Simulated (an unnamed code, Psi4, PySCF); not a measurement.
What CCSD(T) cost for GaIF2

GaIF2 (SMILES [F][Ga]([F])[I]) has 4 atoms, and is taken here as neutral and with spin multiplicity 1. A run at the CCSD(T)/def2-TZVPP level (160 basis functions) took 16 s in the unnamed code, on 4 threads of an Arm Neoverse V2.

Neighbour distances: Ga–I 2.43 Å, Ga–F 1.73 Å. Single points, run with the unnamed code. Settings: core potential. Each one ran with 4 threads of an Arm Neoverse V2.

Method      Basis                       Energy (hartree)  Correlation energy (hartree)  HOMO–LUMO gap (eV)  Dipole (D)  Wall time  Notes
BLYP-D4     def2-TZVPP (160 functions)  −2422.49092       –                             4.04                –           1.1 s
revPBE-D4   def2-TZVPP (160 functions)  −2422.31476       –                             4.28                –           0.95 s
B97M-V      def2-TZVPP (160 functions)  −2422.01918       –                             4.73                –           4.3 s
r²SCAN-D4   def2-TZVPP (160 functions)  −2422.50718       –                             4.79                2.03        2.7 s      also forces
HSE06-D4    def2-TZVPP (160 functions)  −2422.04258       –                             5.54                –           1.6 s
PBE0-D4     def2-TZVPP (160 functions)  −2422.05223       –                             6.31                –           1.5 s
r²SCANh-D4  def2-TZVPP (160 functions)  −2422.47449       –                             5.55                –           2.7 s
PBE-QIDH    def2-TZVPP (160 functions)  −2421.54152       –                             –                   –           2.7 s      15 frozen orbitals
MP2         def2-QZVPP (285 functions)  −2420.75270       −1.67505                      –                   –           6.5 s      15 frozen orbitals
RPA@PBE     def2-TZVPP (160 functions)  −2420.61458       −1.66095                      –                   –           2.7 s      15 frozen orbitals
CCSD(T)     def2-TZVPP (160 functions)  −2420.23016       −1.20404                      –                   –           16 s       15 frozen orbitals

At the same numerical settings on the same kind of machine, PBE-QIDH/def2-TZVPP took about 2.6 times as long as BLYP-D4/def2-TZVPP, RPA@PBE/def2-TZVPP about 2.6 times and CCSD(T)/def2-TZVPP about 15 times. No ratio to BLYP-D4/def2-TZVPP is drawn for r²SCAN-D4/def2-TZVPP or MP2/def2-QZVPP, since the runs differ in settings.

Neighbour distances: Ga–I 2.43 Å, Ga–F 1.73 Å. Single points, computed with PySCF 2.14.0. Settings: def2-TZVPP (160 functions); core potential. Each run used 1 thread of an Arm Neoverse V1.

Method     Energy (hartree)  Correlation energy (hartree)  HOMO–LUMO gap (eV)  Dipole (D)  Notes
PBE-D4     −2421.99168       –                             4.20                2.03
r²SCAN-D4  −2422.50718       –                             4.79                2.03
B3LYP-D4   −2422.62740       –                             5.71                2.16
B2PLYP     −2421.84962       –                             –                   –           15 frozen orbitals
MP2        −2420.23583       −1.20968                      –                   –           15 frozen orbitals

No ratio to PBE-D4 is drawn for the higher levels, since the runs differ in settings.

Neighbour distances: Ga–I 2.43 Å, Ga–F 1.73 Å. Single points, computed with Psi4 1.11. Settings: density fitting; core potential. Each one ran with 2 threads of an Intel Xeon at 2.5 GHz (Skylake/Cascade Lake).

Method     Basis                       Energy (hartree)  Correlation energy (hartree)  HOMO–LUMO gap (eV)  Dipole (D)  Notes
PBE-D4     def2-TZVPP (160 functions)  −2421.99175       –                             4.20                2.03
r²SCAN-D4  def2-TZVPP (160 functions)  −2422.50700       –                             4.79                2.03
ωB97M-V    def2-TZVPP (160 functions)  −2422.31432       –                             10.39               2.04
MP2        def2-QZVPP (285 functions)  −2420.75226       −1.67475                      –                   –           15 frozen orbitals; density fitting for correlation
CCSD(T)    def2-TZVPP (160 functions)  −2420.23052       −1.20450                      –                   –           15 frozen orbitals; density fitting for correlation

No ratio to PBE-D4/def2-TZVPP is drawn for the higher levels, since the runs differ in settings.

The CCSD(T)/def2-TZVPP (unnamed code) run was launched with:
    dft run in.yaml --threads 4 --pin off --events-out ev --progress --plain --max-ram 10444MiB

Each time is the wall time of a single run on a host shared with other jobs, which makes it rough. The times of the unnamed code are those of a development build of December 2026. Unless noted, its times include a search for a lower state from other starts. The results hold for the settings shown, and need not be converged.
